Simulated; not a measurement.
# What HF and r²SCAN cost for C2H9BO2

C2H9BO2 (SMILES COC[BH2-][OH2+]) has 14 atoms, and is taken here as neutral and with spin multiplicity 1. A run at the r²SCAN-D4/def2-SVP level (115 basis functions) needed 0.98 s, on 2 threads of an Intel Xeon 6975P-C (Granite Rapids).

Neighbour distances include: C–O 1.40 to 1.44 Å, B–O 1.66 Å, B–C 1.64 Å, O–H 0.96 to 0.99 Å. Single points, run with an electronic-structure code. Each one ran with 2 threads of an Intel Xeon 6975P-C (Granite Rapids).
- r²SCAN-D4 (def2-SVP, 115 functions; no search from other starts): 0.98 s; energy −256.56020 hartree, HOMO–LUMO gap 7.01 eV
- HF (STO-3G, 34 functions): 0.12 s; energy −252.10989 hartree

No cost ratio is given, since the runs differ in settings.

The r²SCAN-D4/def2-SVP run was launched with `dft run input.yaml --threads 2 --pin off --max-ram 5220MiB --events-out events.jsonl --progress --plain --runs-dir runs`.

Times are wall-clock times, each measured once on a host shared with other jobs, which makes it rough. The program was a development build of December 2026, and later builds may differ in speed. Unless noted, its times include a search for a lower state from other starts. The results hold for the settings shown, and need not be converged.
